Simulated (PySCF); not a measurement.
How long does HSE06 take for C3HCl2NO?

C3HCl2NO (SMILES Clc1cnc(Cl)o1) has 8 atoms, and is taken here as neutral and with spin multiplicity 1. A TDDFT calculation at the HSE06/def2-SVPD level (165 basis functions) needed 21 s in PySCF, on 1 thread of an Arm Neoverse V2. Every run below took under a minute.

Neighbour distances include: C–Cl 1.68 to 1.69 Å, C–O 1.35 to 1.36 Å, C–N 1.29 to 1.37 Å, C–C 1.36 Å. TDDFT calculations with polarisability, computed with PySCF 2.14.0 (with in-house routines). Settings: density fitting. Each run used 1 thread of an Arm Neoverse V2.

Method  Basis                       Lowest singlet excitation (eV)  HOMO–LUMO gap (eV)  Wall time  Notes
PBE     def2-TZVPP (253 functions)  5.39                            4.38                33 s       3 singlets and 5 triplets
HSE06   def2-SVPD (165 functions)   5.73                            5.62                21 s       1 singlet
PBE0    def2-SVPD (165 functions)   5.75                            6.40                19 s       6 singlets and 2 triplets; also fields on a grid

No ratio to PBE/def2-TZVPP is drawn for HSE06/def2-SVPD or PBE0/def2-SVPD, since the runs differ in settings.

Times are wall-clock times, each measured once on a host shared with other jobs, which makes it rough. Results belong to these settings; their convergence is not shown here.
